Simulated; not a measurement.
# CH2ClZn at 6 levels of theory: results, times and hardware

CH2ClZn has 5 atoms, and is taken here with a charge of −1 and with spin multiplicity 1. A run at the CCSD(T)/def2-TZVPPD level (189 basis functions) finished in 74 s, on 2 threads of an Arm Neoverse V1. Every run below took under five minutes.

Neighbour distances: Zn–Cl 2.21 Å, Zn–C 1.86 Å, C–H 1.10 Å. Single points, run with an electronic-structure code. Settings: def2-TZVPPD (189 functions). Hardware for each run: 2 threads of an Arm Neoverse V1.

| Method | Energy (hartree) | Correlation energy (hartree) | HOMO–LUMO gap (eV) | Wall time | Notes |
| --- | --- | --- | --- | --- | --- |
| PBE-D4 | −2278.46637 | – | – | 2.7 s |  |
| r²SCAN-D4 | −2278.90225 | – | – | 6.5 s |  |
| B3LYP-D4 | −2279.04665 | – | – | 3.9 s |  |
| PBE0-D4 | −2278.51909 | – | 3.30 | 4.0 s |  |
| ωB97M-V | −2278.82469 | – | – | 13 s |  |
| CCSD(T) | −2277.26982 | −0.91107 | – | 74 s | 15 frozen orbitals |

At the same numerical settings on the same kind of machine, r²SCAN-D4 took about 2.4 times as long as PBE-D4, ωB97M-V about 4.8 times and CCSD(T) about 27 times. The highest filled level lies above zero in at least one run, where the extra charge is then held only by the finite basis.

The CCSD(T) run was launched with `dft run in.yaml --threads 2 --pin off --events-out ev --progress --plain --max-ram 4352MiB`.

Each time is the wall time of a single run on a host shared with other jobs, which makes it rough. The times of the program are those of a development build of December 2026. Unless noted, its times include a search for a lower state from other starts. The results hold for the settings shown, and need not be converged.
